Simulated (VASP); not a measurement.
# LiRh at 2 levels of theory: results, times and hardware

The system is a periodic cell of composition LiRh. A run at the r²SCAN level (4 atoms, 1×3×3 k mesh) took 2.7 min in VASP, with 1 MPI rank on an AMD EPYC (Zen 3). Every run below took under five minutes.

Cell: 4 atoms, space group P1, edges of 6.606, 3.495 and 3.388 Å, angles of 60.9°, 58.7° and 57.3°, 13.48 Å³ per atom. Single points with forces and stress, computed with VASP 6.6.1. Settings: a 1×3×3 k mesh; no spin polarisation.
- PBE (plane waves to 750 eV with PAW (Li_sv, Rh_pv)): 39 s with 1 MPI rank on an Intel Xeon Platinum 8259CL (Cascade Lake); no gap, pressure 2.0 GPa, largest force 1.739 eV/Å
- r²SCAN (plane waves to 830 eV with PAW (Li_sv, Rh_pv)): 2.7 min with 1 MPI rank on an AMD EPYC (Zen 3); no gap, pressure −0.7 GPa, largest force 1.790 eV/Å

No ratio is drawn from the two times, since the runs differ in hardware and settings. The forces show that the atoms are well away from equilibrium. The time of r²SCAN includes a first step with PBE, which took 28 s.

Each step of the r²SCAN run was launched with `mpirun -np 1 vasp_std > vasp.out`.

Times are wall-clock times, each measured once on a host shared with other jobs, which makes it rough. The 1×3×3 mesh is coarse, and a denser one would cost more. Results belong to these settings; their convergence is not shown here.
